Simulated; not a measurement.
The cost of calculations on InSn19H30

InSn19H30 has 50 atoms, and is taken here as neutral and with spin multiplicity 2. A run at the B2PLYP/def2-SVP level (670 basis functions) needed 19 s, on one NVIDIA H100 GPU and 4 threads of an AMD EPYC 7R13 (Zen 3), building on an earlier run. Every run below took under a minute.

Neighbour distances: Sn–Sn 2.81 to 2.85 Å, In–Sn 2.81 to 3.00 Å, Sn–H 1.73 to 1.75 Å, In–H 1.77 Å. Single points, computed with an electronic-structure code. Settings: def2-SVP (670 functions); unrestricted; no search from other starts; density fitting; core potential; started from an earlier run. Each one ran with one NVIDIA H100 GPU and 4 threads of an AMD EPYC 7R13 (Zen 3).

Method     Energy (hartree)  Dipole (D)  Wall time  Notes
PBE-D4     −4280.09110       2.31        9.5 s      also forces
r²SCAN-D4  −4281.73513       –           9.6 s
PBE0-D4    −4280.32428       –           10 s
B2PLYP     −4274.48937       –           19 s       80 frozen orbitals

No ratio to PBE-D4 is drawn for r²SCAN-D4, PBE0-D4 or B2PLYP, since the runs differ in settings.

The B2PLYP run was launched with:
    dft run in.yaml --threads 4 --pin off --events-out ev --progress --plain --max-ram 46080MiB --backend cuda --devices 0, --max-vram 37GiB

Each time is the wall time of a single run on a shared host, where other jobs can slow it. Other jobs may have used the GPU too. The times of the program are those of a development build of December 2026. Results belong to these settings; their convergence is not shown here.
